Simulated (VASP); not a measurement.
# Timings for Mg2GaAl3O8: PBEsol, HSE06 and more

The system is a periodic cell of composition Mg2GaAl3O8. A run at the HSE06 level (56 atoms, 1×1×1 k mesh) needed 9.9 min in VASP, with 1 MPI rank on an Intel Xeon.

Cell: 56 atoms, space group P1, edges of 8.171 Å, angles of 90°, 9.74 Å³ per atom. Single points with forces and stress, computed with VASP 6.6.1. Settings: no spin polarisation.
- PBEsol (plane waves to 600 eV with PAW (Al, Ga_d, Mg, O); 1×1×1 shifted mesh; symmetry off; also fields on a grid): 29 min with 1 MPI rank on a virtual AMD Turin; gap 5.39 eV, pressure −0.2 GPa, largest force 0.053 eV/Å
- r²SCAN (plane waves to 660 eV with PAW (Al, Ga_d, Mg, O); 1×1×1 mesh): 12 min with 1 MPI rank on an Intel Xeon (Emerald Rapids); gap 5.34 eV, pressure −2.1 GPa, largest force 0.120 eV/Å
- HSE06 (plane waves to 520 eV with PAW (Al, Ga_d, Mg, O); 1×1×1 mesh; PRECFOCK = Fast): 9.9 min with 1 MPI rank on an Intel Xeon; gap 6.38 eV, pressure −2.2 GPa, largest force 0.141 eV/Å

No ratio to PBEsol is drawn for r²SCAN or HSE06, since the runs differ in hardware and settings. The times of r²SCAN and HSE06 include a first step with PBE, which took 3.9 min and 2.0 min. A busy host probably lengthened the run of PBEsol.

Each step of the HSE06 run was launched with `mpirun -np 1 vasp_gam > vasp.out`.

Each time is the wall time of a single run on a host shared with other jobs, which makes it rough. Gaps are read on the k mesh, which can miss the band edges. The 1×1×1 mesh is coarse, and a denser one would cost more. Results belong to these settings; their convergence is not shown here.
